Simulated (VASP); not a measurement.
# How long does HSE06 take for PdHg2Si2?

The system is a crystal of composition PdHg2Si2. A run at the HSE06 level (10 atoms, 3×2×1 k mesh) took 6.1 min in VASP, with 1 MPI rank on an Intel Xeon Platinum 8488C (Sapphire Rapids). Every run below took under ten minutes.

Cell: 10 atoms, space group C2/m, edges of 4.209, 5.715 and 9.122 Å, angles of 97.8°, 76.7° and 111.6°, 19.82 Å³ per atom. Single points with forces and stress, computed with VASP 6.6.1. Settings: no spin polarisation.

| Method | Basis | k mesh | Gap (eV) | Pressure (GPa) | Largest force (eV/Å) | Wall time | Hardware | Notes |
| --- | --- | --- | --- | --- | --- | --- | --- | --- |
| PBE | PAW (Hg, Pd, Si), 500 eV | 5×5×5 | none | 0.1 | 1.203 | 3.9 min | 1 MPI rank, AMD EPYC (Zen 5) |  |
| HSE06 | PAW (Hg, Pd, Si), 400 eV | 3×2×1 | none | −2.4 | 1.530 | 6.1 min | 1 MPI rank, Intel Xeon Platinum 8488C (Sapphire Rapids) | PRECFOCK = Fast; symmetry off; also fields on a grid |

No cost ratio is given, since the runs differ in hardware and settings. The forces show that the atoms are well away from equilibrium. The time of HSE06 includes a first step with PBE, which took 24 s.

Each step of the HSE06 run was launched with `mpirun -np 1 vasp_std > vasp.out`.

Each time is the wall time of a single run on a host shared with other jobs, which makes it rough. The 3×2×1 mesh is coarse, and a denser one would cost more. The results hold for the settings shown, and need not be converged.
